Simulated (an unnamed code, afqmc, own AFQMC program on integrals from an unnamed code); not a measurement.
What PBE cost for AlGeH

AlGeH has 3 atoms, and is taken here as neutral and with spin multiplicity 1.

Neighbour distances: Al–Ge 2.39 Å, Al–H 1.60 Å. Single points, computed with the unnamed code.

Method   Basis                       Energy (hartree)  Correlation energy (hartree)  Wall time  Hardware                                           Notes
BLYP     def2-QZVPP (189 functions)  −2320.09439       –                             40 s       1 thread, Arm Neoverse V1                          unrestricted
PBE      def2-QZVPP (189 functions)  −2319.57325       –                             39 s       1 thread, Arm Neoverse V1                          unrestricted
B97M-V   def2-QZVPP (189 functions)  −2319.56469       –                             1.7 min    1 thread, Arm Neoverse V1                          unrestricted
r²SCAN   def2-QZVPP (189 functions)  −2319.98248       –                             1.8 min    1 thread, Arm Neoverse V1                          unrestricted
HF       def2-QZVPP (189 functions)  −2317.86348       –                             49 s       1 thread, Arm Neoverse V1                          unrestricted
B3LYP    def2-QZVPP (189 functions)  −2320.09172       –                             42 s       1 thread, Arm Neoverse V1                          unrestricted
PBE0     def2-QZVPP (189 functions)  −2319.64107       –                             55 s       1 thread, Arm Neoverse V1                          unrestricted
ωB97M-V  def2-QZVPP (189 functions)  −2319.87749       –                             93 s       1 thread, Arm Neoverse V1                          unrestricted
B2PLYP   def2-QZVPP (189 functions)  −2319.48659       –                             56 s       1 thread, Arm Neoverse V1                          19 frozen orbitals; unrestricted
MP2      def2-SVP (55 functions)     −2317.55445       −0.12303                      1.1 s      1 thread, Arm Neoverse V1                          19 frozen orbitals
RPA@PBE  cc-pVDZ (50 functions)      −2317.99946       −0.24751                      15 s       1 thread, Arm Neoverse V1                          19 frozen orbitals; unrestricted
CCSD(T)  def2-TZVPP (104 functions)  −2317.97252       −0.19183                      1.6 s      1 × NVIDIA H100 + 1 thread, AMD EPYC 7R13 (Zen 3)  19 frozen orbitals
CCSD(T)  def2-QZVPP (189 functions)  −2318.02956       −0.20009                      25 s       1 thread, Arm Neoverse V1                          19 frozen orbitals

No ratio to PBE/def2-QZVPP is drawn for the higher levels, because of different hardware or settings or searches for a lower state. ⟨S²⟩ of the unrestricted determinant reaches 1.03, against 0.00 for a pure spin state.

Another geometry was used too. Neighbour distances: Al–Ge 2.41 Å, Al–H 1.60 Å. Single points, computed with afqmc (an in-house AFQMC program). Settings: 8 correlated electrons; integrals made beforehand.

Method    Basis                   Energy (hartree)  Hardware                                            Notes
AFQMC/HF  cc-pVDZ (50 functions)  −2317.91529       1 thread, Arm Neoverse V1                           phaseless, with the HF trial state; statistical error 1.59 millihartree
AFQMC/HF  cc-pVTZ (91 functions)  −2318.01695       1 × NVIDIA H100 + 2 threads, AMD EPYC 7R13 (Zen 3)  phaseless, with the HF trial state; statistical error 0.84 millihartree

Another geometry was used too. Neighbour distances: Al–H 1.60 Å. No bond of normal length joins Ge and AlH, which come within 8.21 Å. The geometry need not be a minimum. Single points, computed with the unnamed code. Settings: cc-pVDZ (50 functions). Each run used 1 thread of an Arm Neoverse V1.

Method    Energy (hartree)  Correlation energy (hartree)  Wall time  Notes
PBE       −2319.38937       –                             21 s       unrestricted
CCSDT(Q)  −2317.83947       −0.15641                      6.5 s      19 frozen orbitals

No ratio is drawn from the two times, since the runs differ in settings. ⟨S²⟩ of the unrestricted determinant reaches 1.01, against 0.00 for a pure spin state.

The AFQMC/HF/cc-pVTZ run was launched with:
    afqmc ham --method phaseless --trial hf --walkers 3400 --populations 20 --least-time 40 --time-step 0.005 --steps-per-block 20 --equilibration-blocks 112 --max-blocks 4000 --target-error 0.0008500000000000001 --factor-cut 1e-05 --seed 577 --taylor-order 6

Each time is the wall time of a single run on a shared host, where other jobs can slow it. Other jobs may have used the GPU too. The times of the unnamed code are those of a development build of December 2026. Unless noted, its times include a search for a lower state from other starts. Results belong to these settings; their convergence is not shown here.
